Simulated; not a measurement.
# Al2NH5 at 6 levels of theory: results, times and hardware

Al2NH5 has 8 atoms, and is taken here as neutral and with spin multiplicity 1. A run at the CCSD(T)/def2-TZVPP level (185 basis functions) finished in 26 s, on 2 threads of an Arm Neoverse V2. Every run below took under a minute.

Neighbour distances include: Al–Al 2.55 Å, Al–N 1.63 Å, Al–H 1.58 Å, N–H 1.00 Å. No bond of normal length joins Al2NH3 and H2, which come within 2.72 Å. Single points, run with an electronic-structure code. Settings: def2-TZVPP (185 functions). Each one ran with 2 threads of an Arm Neoverse V2.
- PBE-D4: 1.8 s; energy −542.22831 hartree
- r²SCAN-D4: 3.6 s; energy −542.48122 hartree
- B3LYP-D4: 2.9 s; energy −542.63370 hartree
- PBE0-D4: 2.9 s; energy −542.27039 hartree, HOMO–LUMO gap 3.33 eV
- ωB97M-V: 8.5 s; energy −542.49634 hartree
- CCSD(T) (11 frozen orbitals): 26 s; energy −541.58842 hartree, correlation energy −0.44924 hartree

At the same numerical settings on the same kind of machine, r²SCAN-D4 took about 2.1 times as long as PBE-D4, ωB97M-V about 4.9 times and CCSD(T) about 15 times.

The CCSD(T) run was launched with `dft run in.yaml --threads 2 --pin off --events-out ev --progress --plain --max-ram 4352MiB`.

Each time is the wall time of a single run on a host shared with other jobs, which makes it rough. The program was a development build of December 2026, and later builds may differ in speed. Unless noted, its times include a search for a lower state from other starts. Results belong to these settings; their convergence is not shown here.
